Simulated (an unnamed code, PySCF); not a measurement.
# Timings for C5H11AlO: r²SCAN, CCSD(T) and more

C5H11AlO (SMILES CC[O][AlH][CH]1CC1) has 18 atoms, and is taken here as neutral and with spin multiplicity 1. A run at the CCSD(T)/def2-SVP level (157 basis functions) took 43 s in the unnamed code, on 4 threads of an Arm Neoverse V1.

Neighbour distances include: Al–O 1.71 Å, Al–C 1.94 Å, C–O 1.40 Å, C–C 1.49 to 1.53 Å. Single points, computed with the unnamed code. Each one ran with 4 threads of an Arm Neoverse V1.
- MP2 (def2-TZVPP, 382 functions; 11 frozen orbitals): 11 s; energy −513.82089 hartree, correlation energy −1.17017 hartree
- CCSD(T) (def2-SVP, 157 functions; 11 frozen orbitals): 43 s; energy −513.31587 hartree, correlation energy −1.05297 hartree

No cost ratio is given, since the runs differ in settings.

Another geometry was used too. Neighbour distances include: Al–O 1.64 Å, Al–C 1.98 Å, C–O 1.40 Å, C–C 1.48 to 1.52 Å. NMR calculation with field gradients and fields on a grid, computed with PySCF 2.14.0 (with in-house routines). Settings: pcSseg-1 (181 functions); density fitting; PBE0. Result: mean C shielding 171.9 ppm, mean H shielding 30.16 ppm, HOMO–LUMO gap 6.93 eV.

Another geometry was used too. Neighbour distances include: Al–O 1.64 Å, Al–C 1.99 Å, C–O 1.40 Å, C–C 1.49 to 1.52 Å. Single point, computed with the unnamed code. Settings: def2-SVP (157 functions); no search from other starts. r²SCAN-D4 took 2.6 s on 4 threads of an Arm Neoverse V1. Result: energy −514.34495 hartree.

The CCSD(T)/def2-SVP run was launched with `dft run input.yaml --threads 4 --pin off --max-ram 7830MiB --events-out events.jsonl --progress --plain --runs-dir runs`.

Each time is the wall time of a single run on a host shared with other jobs, which makes it rough. The times of the unnamed code are those of a development build of December 2026. Unless noted, its times include a search for a lower state from other starts. Results belong to these settings; their convergence is not shown here.
